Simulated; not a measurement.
# The cost of calculations on CuIn3

The system is a crystal of composition CuIn3. A relaxation of cell and atoms at the r²SCAN level (4 atoms, 10×10×10 k mesh) needed 1.9 min, on 1 thread of an Arm Neoverse V2. Every run below took under five minutes.

Starting cell: 4 atoms, space group Pm-3m, edges of 4.483 Å, angles of 90°, 22.52 Å³ per atom. Relaxations of cell and atoms, run with an electronic-structure code. Settings: a 10×10×10 k mesh; no spin polarisation.

| Method | Basis | Relaxed volume (Å³/atom) | Gap (eV) | Wall time | Hardware | Notes |
| --- | --- | --- | --- | --- | --- | --- |
| LDA | PAW, 520 eV | 20.31 | none | 79 s | 2 threads, Arm Neoverse N1 | also fields on a grid |
| PBE | PAW, 420 eV | 22.75 | none | 39 s | 1 thread, Arm Neoverse V1 |  |
| r²SCAN | PAW, 500 eV | 21.60 | none | 1.9 min | 1 thread, Arm Neoverse V2 |  |

No ratio to PBE is drawn for r²SCAN, since the runs differ in hardware and settings.

The r²SCAN run was launched with `dft run input.yaml --threads 1 --pin off --max-ram 2560MiB --backend cpu --events-out ev --progress --plain --runs-dir out`.

Times are wall-clock times, each measured once on a shared host, where other jobs can slow it. The times of the program are those of a development build of December 2026. The results hold for the settings shown, and need not be converged.
